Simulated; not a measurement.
# The cost of calculations on C3H6KNa

C3H6KNa has 11 atoms, and is taken here as neutral and with spin multiplicity 1. A run at the r²SCAN-D4/def2-SVP level (111 basis functions) finished in 3.3 s, on 2 threads of an Arm Neoverse V1. Every run below took under ten seconds.

Neighbour distances: K–Na 3.11 Å, Na–C 2.67 to 2.82 Å, C–C 1.34 to 1.48 Å, C–H 1.08 to 1.11 Å. Single points, computed with an electronic-structure code. Hardware for each run: 2 threads of an Arm Neoverse V1.
- r²SCAN-D4 (def2-SVP, 111 functions; no search from other starts): 3.3 s; energy −879.73438 hartree
- HF (STO-3G, 43 functions): 0.22 s; energy −868.54832 hartree

No cost ratio is given, since the runs differ in settings.

The r²SCAN-D4/def2-SVP run was launched with `dft run input.yaml --threads 2 --pin off --max-ram 4350MiB --events-out events.jsonl --progress --plain --runs-dir runs`.

Each time is the wall time of a single run on a shared host, where other jobs can slow it. The times of the program are those of a development build of December 2026. Unless noted, its times include a search for a lower state from other starts. The results hold for the settings shown, and need not be converged.
